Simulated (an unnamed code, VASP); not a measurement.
# KTlS2 at 2 levels of theory: results, times and hardware

The system is a crystal of composition KTlS2. A relaxation of cell and atoms at the r²SCAN+rVV10 level (4 atoms, 6×6×6 k mesh) took 32 s in the unnamed code, on 2 threads of an Arm Neoverse V2.

Starting cell: 4 atoms, space group R-3m, edges of 7.590 Å, angles of 30.4°, 24.87 Å³ per atom. Relaxation of cell and atoms, computed with the unnamed code. Settings: plane waves to 500 eV with PAW; a 6×6×6 k mesh; no spin polarisation. r²SCAN+rVV10 took 32 s on 2 threads of an Arm Neoverse V2. Result: relaxed volume 24.98 Å³/atom, gap 1.25 eV.

Another cell: 8 atoms, edges of 16.682, 8.341 and 10.042 Å, angles of 22.5°, 22.5° and 27.5°, 24.97 Å³ per atom. Single point with forces, stress and fields on a grid, run with VASP 6.6.1. Settings: plane waves to 500 eV with PAW (K_sv, S, Tl_d); a 2×4×4 k mesh; no spin polarisation; PBEsol with 1 MPI rank on an Intel Xeon. Result: gap 0.90 eV, pressure 0.0 GPa.

The r²SCAN+rVV10 run was launched with `dft run input.yaml --threads 2 --pin off --max-ram 2211MiB --backend cpu --events-out ev --progress --plain --runs-dir out`.

Times are wall-clock times, each measured once on a host shared with other jobs, which makes it rough. The unnamed code was a development build of December 2026, and later builds may differ in speed. Gaps are read on the k mesh, which can miss the band edges. The results hold for the settings shown, and need not be converged.
